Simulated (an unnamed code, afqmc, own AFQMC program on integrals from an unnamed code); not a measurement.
# The cost of calculations on LiSi

LiSi has 2 atoms, and is taken here as neutral and with spin multiplicity 2. A run at the full CI/aug-cc-pVDZ level (50 basis functions) took 1.7 min in the unnamed code, on 1 thread of an Arm Neoverse V1.

Neighbour distances: Li–Si 2.44 Å. The geometry need not be a minimum. Single points, run with the unnamed code.

| Method | Basis | Energy (hartree) | Correlation energy (hartree) | Wall time | Hardware | Notes |
| --- | --- | --- | --- | --- | --- | --- |
| BLYP | aug-cc-pVDZ (50 functions) | −296.90733 | – | 14 s | 1 thread, Arm Neoverse V1 | unrestricted |
| PBE | aug-cc-pVDZ (50 functions) | −296.73662 | – | 15 s | 1 thread, Arm Neoverse V1 | unrestricted |
| B97M-V | aug-cc-pVDZ (50 functions) | −296.85507 | – | 46 s | 1 thread, Arm Neoverse V1 | unrestricted |
| r²SCAN | aug-cc-pVDZ (50 functions) | −296.87865 | – | 25 s | 1 thread, Arm Neoverse V1 | unrestricted |
| HF | aug-cc-pVDZ (50 functions) | −296.31350 | – | 1.1 s | 1 thread, Arm Neoverse V1 | unrestricted |
| B3LYP | aug-cc-pVDZ (50 functions) | −296.93434 | – | 12 s | 1 thread, Arm Neoverse V1 | unrestricted |
| PBE0 | aug-cc-pVDZ (50 functions) | −296.76903 | – | 7.5 s | 1 thread, Arm Neoverse V1 | unrestricted |
| ωB97M-V | aug-cc-pVDZ (50 functions) | −296.87489 | – | 28 s | 1 thread, Arm Neoverse V1 | unrestricted |
| B2PLYP | aug-cc-pVDZ (50 functions) | −296.76735 | – | 7.5 s | 1 thread, Arm Neoverse V1 | 6 frozen orbitals; unrestricted |
| MP2 | cc-pVDZ (32 functions) | −296.36374 | −0.05214 | 0.85 s | 1 thread, AMD EPYC 7B13 (Zen 3) | 6 frozen orbitals; unrestricted |
| RPA@PBE | aug-cc-pVDZ (50 functions) | −296.44846 | −0.14487 | 17 s | 1 thread, Arm Neoverse V1 | 6 frozen orbitals; unrestricted |
| SC-NEVPT2(3,3) | aug-cc-pVDZ (50 functions) | −296.36401 | – | 4.5 s | 1 thread, Arm Neoverse V1 | frozen core; restricted open-shell |
| CCSD(T) | aug-cc-pVDZ (50 functions) | −296.38865 | −0.10027 | 4.5 s | 1 thread, Arm Neoverse V1 | 6 frozen orbitals; restricted open-shell |
| CCSDT | def2-SVPD (36 functions) | −296.28338 | −0.09843 | 14 s | 1 thread, Arm Neoverse V1 | 6 frozen orbitals; restricted open-shell; also forces |
| CCSDT(Q) | aug-cc-pVDZ (50 functions) | −296.39018 | −0.10180 | 20 s | 1 thread, Arm Neoverse V1 | 6 frozen orbitals; restricted open-shell |
| full CI | aug-cc-pVDZ (50 functions) | −296.39026 | – | 1.7 min | 1 thread, Arm Neoverse V1 | 6 frozen orbitals; restricted open-shell |

No ratio to PBE/aug-cc-pVDZ is drawn for the higher levels, because of different hardware or settings or searches for a lower state. ⟨S²⟩ of the unrestricted determinant reaches 1.71, against 0.75 for a pure spin state. CCSDT(Q)/aug-cc-pVDZ lies 1.53 millihartree below CCSD(T)/aug-cc-pVDZ.

The geometry is the same as above. Single point, run with afqmc (an in-house AFQMC program). Settings: cc-pVDZ (32 functions); restricted open-shell; 5 correlated electrons; integrals made beforehand. AFQMC/HF (phaseless, with the HF trial state; statistical error 1.16 millihartree) result: energy −296.38011 hartree.

The full CI/aug-cc-pVDZ run was launched with `dft run in.yaml --threads 1 --pin off --events-out ev --progress --plain --max-ram 2393MiB`.

Times are wall-clock times, each measured once on a host shared with other jobs, which makes it rough. The unnamed code was a development build of December 2026, and later builds may differ in speed. Unless noted, its times include a search for a lower state from other starts. The results hold for the settings shown, and need not be converged.
